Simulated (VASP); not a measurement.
# How long does r²SCAN take for ZrCl3?

The system is a periodic cell of composition ZrCl3. A run at the r²SCAN level (4 atoms, 1×1×1 k mesh) took 26 min in VASP, with 1 MPI rank on an Intel Xeon.

Starting cell: 4 atoms, edges of 15.000, 15.500 and 16.000 Å, angles of 90°. Relaxation of the atoms, computed with VASP 6.6.1. Further output: populations. Settings: plane waves to 450 eV with PAW (Cl, Zr_sv); a 1×1×1 k mesh; spin-polarised; symmetry off. PBE took 2.6 h with 1 MPI rank on an AMD EPYC (Zen 5). Result: gap 1.38 eV, net moment 1.00 μB.

Cell: 4 atoms, edges of 15.000, 15.500 and 16.000 Å, angles of 90°. Its atoms' positions may differ from those above. Single point with forces, stress and populations, computed with VASP 6.6.1. Settings: plane waves to 440 eV with PAW (Cl, Zr_sv); a 1×1×1 k mesh; spin-polarised; symmetry off. r²SCAN took 26 min with 1 MPI rank on an Intel Xeon. Result: gap 2.02 eV, largest force 0.012 eV/Å, net moment 1.00 μB.

The time of r²SCAN includes a first step with PBE, which took 8.0 min.

Each step of the r²SCAN run was launched with `mpirun -np 1 vasp_gam > vasp.out`.

Each time is the wall time of a single run on a host shared with other jobs, which makes it rough. Gaps lie between the cell's highest filled and lowest empty level on the k mesh. Results belong to these settings; their convergence is not shown here.
